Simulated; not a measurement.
The cost of calculations on CH5AlOTe

CH5AlOTe (SMILES [CH3][Al]([OH])[TeH]) has 9 atoms, and is taken here as neutral and with spin multiplicity 1. A run at the CCSD(T)/def2-SVP level (97 basis functions) took 6.3 s, on 2 threads of an Intel Xeon 6975P-C (Granite Rapids).

Neighbour distances include: Al–Te 2.55 Å, Al–O 1.70 Å, Al–C 1.94 Å, Te–H 1.67 Å. Single points, run with an electronic-structure code. Settings: core potential. Each one ran with 2 threads of an Intel Xeon 6975P-C (Granite Rapids).

Method   Basis                       Energy (hartree)  Correlation energy (hartree)  HOMO–LUMO gap (eV)  Dipole (D)  Wall time  Notes
PBE0     def2-TZVPD (224 functions)  −626.72036        –                             5.92                0.26        6.3 s      also forces
MP2      def2-TZVPP (224 functions)  −625.69398        −0.96495                      –                   –           4.8 s      11 frozen orbitals
CCSD(T)  def2-SVP (97 functions)     −625.05946        −0.56946                      –                   –           6.3 s      11 frozen orbitals

No ratio to PBE0/def2-TZVPD is drawn for MP2/def2-TZVPP or CCSD(T)/def2-SVP, since the runs differ in settings.

Another geometry was used too. Neighbour distances include: Al–Te 2.54 Å, Al–O 1.65 Å, Al–C 2.00 Å, Te–H 1.65 Å. Single point, computed with an electronic-structure code. Settings: def2-SVP (97 functions); no search from other starts; core potential. r²SCAN-D4 took 1.1 s on 2 threads of an Intel Xeon 6975P-C (Granite Rapids). Result: energy −626.72082 hartree, HOMO–LUMO gap 4.21 eV.

The CCSD(T)/def2-SVP run was launched with:
    dft run input.yaml --threads 2 --pin off --max-ram 4350MiB --events-out events.jsonl --progress --plain --runs-dir runs

Times are wall-clock times, each measured once on a shared host, where other jobs can slow it. The times of the program are those of a development build of December 2026. Unless noted, its times include a search for a lower state from other starts. Results belong to these settings; their convergence is not shown here.
